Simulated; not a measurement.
# The cost of calculations on C4H5F3Se

C4H5F3Se (SMILES FC(F)(F)C1C[Se]C1) has 13 atoms, and is taken here as neutral and with spin multiplicity 3, which need not be its ground state. A run at the PBE0/def2-SVPD level (230 basis functions) needed 15 s, on 4 threads of an Arm Neoverse V1. Every run below took under a minute.

Neighbour distances: C–Se 2.00 Å, C–F 1.34 to 1.35 Å, C–C 1.51 to 1.54 Å, C–H 1.10 Å. Single point, run with an electronic-structure code. Settings: def2-SVPD (230 functions); unrestricted. PBE0 took 15 s on 4 threads of an Arm Neoverse V1. Result: energy −2855.03866 hartree.

Another geometry was used too. Neighbour distances: C–Se 1.98 Å, C–F 1.34 Å, C–C 1.52 to 1.53 Å, C–H 1.09 Å. Single point, run with an electronic-structure code. Settings: def2-SVP (155 functions); unrestricted; no search from other starts. r²SCAN-D4 took 5.4 s on 4 threads of an Arm Neoverse V1. Result: energy −2855.52854 hartree.

The PBE0/def2-SVPD run was launched with `dft run input.yaml --threads 4 --pin off --max-ram 7830MiB --events-out events.jsonl --progress --plain --runs-dir runs`.

Times are wall-clock times, each measured once on a host shared with other jobs, which makes it rough. The program was a development build of December 2026, and later builds may differ in speed. Unless noted, its times include a search for a lower state from other starts. The results hold for the settings shown, and need not be converged.
